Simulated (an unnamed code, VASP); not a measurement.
# What r²SCAN cost for K2BrCl

The system is a crystal of composition K2BrCl. A relaxation of cell and atoms at the r²SCAN+rVV10 level (8 atoms, 6×6×2 k mesh) finished in 33 s in the unnamed code, on 2 threads of an AMD EPYC 7R13 (Zen 3).

Starting cell: 8 atoms, space group P6_3/mmc, edges of 4.468, 4.468 and 15.147 Å, angles of 90°, 90° and 120°, 32.73 Å³ per atom. Relaxation of cell and atoms, computed with the unnamed code. Settings: plane waves to 500 eV with PAW; a 6×6×2 k mesh; no spin polarisation. r²SCAN+rVV10 took 33 s on 2 threads of an AMD EPYC 7R13 (Zen 3). Result: relaxed volume 32.65 Å³/atom, gap 5.08 eV.

The cell is the same as at the start above. Single point with forces and stress, computed with VASP 6.6.1. Settings: plane waves to 500 eV with PAW (Br, Cl, K_sv); a 6×6×2 k mesh; no spin polarisation; PBEsol. Result: gap 4.40 eV, pressure 0.1 GPa.

The r²SCAN+rVV10 run was launched with `dft run input.yaml --threads 2 --pin off --max-ram 18432MiB --backend cpu --events-out ev --progress --plain --runs-dir out`.

Times are wall-clock times, each measured once on a host shared with other jobs, which makes it rough. The unnamed code was a development build of December 2026, and later builds may differ in speed. Gaps are read on the k mesh, which can miss the band edges. The results hold for the settings shown, and need not be converged.
